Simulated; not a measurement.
CH7OSbSi at 11 levels of theory: results, times and hardware

CH7OSbSi (SMILES C[O][SbH][SiH3]) has 11 atoms, and is taken here as neutral and with spin multiplicity 1. A run at the CCSD(T)/def2-TZVPP level (252 basis functions) needed 4.2 min, on 4 threads of an Arm Neoverse V1. Every run below took under five minutes.

Neighbour distances include: Si–Sb 2.58 Å, Sb–O 1.98 Å, C–O 1.40 Å, Sb–H 1.73 Å. Single points, run with an electronic-structure code. Settings: core potential. Each run used 4 threads of an Arm Neoverse V1.

Method      Basis                       Energy (hartree)  Correlation energy (hartree)  HOMO–LUMO gap (eV)  Dipole (D)  Wall time  Notes
LDA         def2-TZVPP (252 functions)  −644.84767        –                             3.50                –           1.4 s
BLYP-D4     def2-TZVPP (252 functions)  −647.25457        –                             3.62                –           2.2 s
B97M-V      def2-TZVPP (252 functions)  −647.23255        –                             4.06                –           12 s
r²SCAN-D4   def2-TZVPP (252 functions)  −647.33388        –                             4.06                1.01        6.0 s      also forces
HSE06-D4    def2-TZVPP (252 functions)  −647.07055        –                             4.80                –           3.8 s
PBE0-D4     def2-TZVPP (252 functions)  −647.08576        –                             5.56                –           3.5 s
r²SCAN0-D4  def2-TZVPP (252 functions)  −647.28245        –                             5.84                –           6.0 s
B2PLYP      def2-TZVPP (252 functions)  −646.90667        –                             –                   –           7.0 s      11 frozen orbitals
MP2         def2-QZVPP (476 functions)  −646.23618        −1.17739                      –                   –           25 s       11 frozen orbitals
RPA@PBE     def2-TZVPP (252 functions)  −646.41216        −1.43377                      –                   –           6.5 s      11 frozen orbitals
CCSD(T)     def2-TZVPP (252 functions)  −646.00444        −0.96320                      –                   –           4.2 min    11 frozen orbitals

On like hardware and at like settings, B2PLYP/def2-TZVPP took about 4.8 times as long as LDA/def2-TZVPP, RPA@PBE/def2-TZVPP about 4.5 times and CCSD(T)/def2-TZVPP about 180 times. No ratio to LDA/def2-TZVPP is drawn for r²SCAN-D4/def2-TZVPP or MP2/def2-QZVPP, since the runs differ in settings.

The CCSD(T)/def2-TZVPP run was launched with:
    dft run in.yaml --threads 4 --pin off --events-out ev --progress --plain --max-ram 10444MiB

Times are wall-clock times, each measured once on a shared host, where other jobs can slow it. The times of the program are those of a development build of December 2026. Unless noted, its times include a search for a lower state from other starts. The results hold for the settings shown, and need not be converged.
